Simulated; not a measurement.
# How long does r²SCAN take for Si3H2OF?

Si3H2OF (SMILES F[Si][SiH]O[SiH]) has 7 atoms, and is taken here as neutral and with spin multiplicity 2. A run at the r²SCAN-D4/def2-SVP level (92 basis functions) took 2.3 s, on 2 threads of an Intel Xeon 6975P-C (Granite Rapids). Every run below took under ten seconds.

Neighbour distances: Si–Si 2.21 Å, Si–F 1.68 Å, Si–O 1.62 to 1.64 Å, Si–H 1.48 to 1.50 Å. Single points, computed with an electronic-structure code. Settings: unrestricted. Each one ran with 2 threads of an Intel Xeon 6975P-C (Granite Rapids).

| Method | Basis | Energy (hartree) | Wall time | Notes |
| --- | --- | --- | --- | --- |
| r²SCAN-D4 | def2-SVP (92 functions) | −1044.15168 | 2.3 s | no search from other starts |
| HF | STO-3G (39 functions) | −1029.74349 | 0.60 s |  |

No ratio is drawn from the two times, since the runs differ in settings.

The r²SCAN-D4/def2-SVP run was launched with `dft run input.yaml --threads 2 --pin off --max-ram 4350MiB --events-out events.jsonl --progress --plain --runs-dir runs`.

Times are wall-clock times, each measured once on a shared host, where other jobs can slow it. The program was a development build of December 2026, and later builds may differ in speed. Unless noted, its times include a search for a lower state from other starts. The results hold for the settings shown, and need not be converged.
